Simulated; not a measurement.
# What PBE and CCSD(T) cost for CH3CuNP

CH3CuNP has 7 atoms, and is taken here as neutral and with spin multiplicity 1. A run at the CCSD(T)/def2-TZVPP level (210 basis functions) needed 76 s, on 4 threads of an Arm Neoverse V1, building on an earlier run. Every run below took under five minutes.

Neighbour distances: Cu–P 2.19 Å, Cu–C 1.86 Å, C–N 1.18 Å, P–H 1.43 Å. Single points, run with an electronic-structure code. Settings: no search from other starts; started from an earlier run. Each one ran with 4 threads of an Arm Neoverse V1.

| Method | Basis | Energy (hartree) | Correlation energy (hartree) | HOMO–LUMO gap (eV) | Wall time | Notes |
| --- | --- | --- | --- | --- | --- | --- |
| PBE-D4 | def2-TZVP (162 functions) | −2076.09300 | – | 4.09 | 1.6 s |  |
| B97M-V | def2-TZVP (162 functions) | −2076.16204 | – | 4.36 | 8.0 s |  |
| r²SCAN-D4 | def2-TZVP (162 functions) | −2076.51022 | – | 4.41 | 3.5 s |  |
| B3LYP-D4 | def2-TZVP (162 functions) | −2076.68112 | – | 5.97 | 3.5 s |  |
| HSE06-D4 | def2-TZVP (162 functions) | −2076.09610 | – | 5.59 | 3.0 s |  |
| ωB97M-V | def2-TZVP (162 functions) | −2076.45124 | – | 10.74 | 8.0 s |  |
| B2PLYP | def2-TZVP (162 functions) | −2076.10362 | – | – | 4.7 s | 16 frozen orbitals |
| MP2 | def2-TZVP (162 functions) | −2074.74387 | −0.95929 | – | 3.4 s | 16 frozen orbitals |
| RPA@PBE | def2-TZVP (162 functions) | −2075.07055 | −1.36990 | – | 3.6 s | 16 frozen orbitals |
| CCSD(T) | def2-TZVPP (210 functions) | −2074.82891 | −1.04275 | – | 76 s | 16 frozen orbitals |

No ratio to PBE-D4/def2-TZVP is drawn for the higher levels, because of different settings or a start from an earlier run.

The CCSD(T)/def2-TZVPP run was launched with `dft run in.yaml --threads 4 --pin off --events-out ev --progress --plain --max-ram 3916MiB`.

Each time is the wall time of a single run on a shared host, where other jobs can slow it. The times of the program are those of a development build of December 2026. The results hold for the settings shown, and need not be converged.
